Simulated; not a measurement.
C2H4AlN: results and run times by method

C2H4AlN (SMILES [AlH2][C]1=NC1) has 8 atoms, and is taken here as neutral and with spin multiplicity 1. A run at the CCSD(T)/def2-TZVPP level (191 basis functions) took 26 s, on 2 threads of an Intel Xeon Platinum 8488C (Sapphire Rapids). Every run below took under a minute.

Neighbour distances include: Al–C 1.95 Å, C–N 1.26 to 1.50 Å, C–C 1.47 Å, Al–H 1.58 Å. Single points, computed with an electronic-structure code. Settings: def2-TZVPP (191 functions). Hardware for each run: 2 threads of an Intel Xeon Platinum 8488C (Sapphire Rapids).

Method     Energy (hartree)  Correlation energy (hartree)  HOMO–LUMO gap (eV)  Wall time  Notes
PBE-D4     −375.46134        –                             –                   1.3 s
r²SCAN-D4  −375.65568        –                             –                   2.4 s
B3LYP-D4   −375.79817        –                             –                   1.7 s
PBE0-D4    −375.49012        –                             4.89                1.9 s
ωB97M-V    −375.69226        –                             –                   5.5 s
CCSD(T)    −375.04729        −0.64941                      –                   26 s       8 frozen orbitals

At the same numerical settings on the same kind of machine, r²SCAN-D4 took about 1.8 times as long as PBE-D4, ωB97M-V about 4.2 times and CCSD(T) about 20 times.

The CCSD(T) run was launched with:
    dft run in.yaml --threads 2 --pin off --events-out ev --progress --plain --max-ram 4352MiB

Each time is the wall time of a single run on a shared host, where other jobs can slow it. The times of the program are those of a development build of December 2026. Unless noted, its times include a search for a lower state from other starts. Results belong to these settings; their convergence is not shown here.
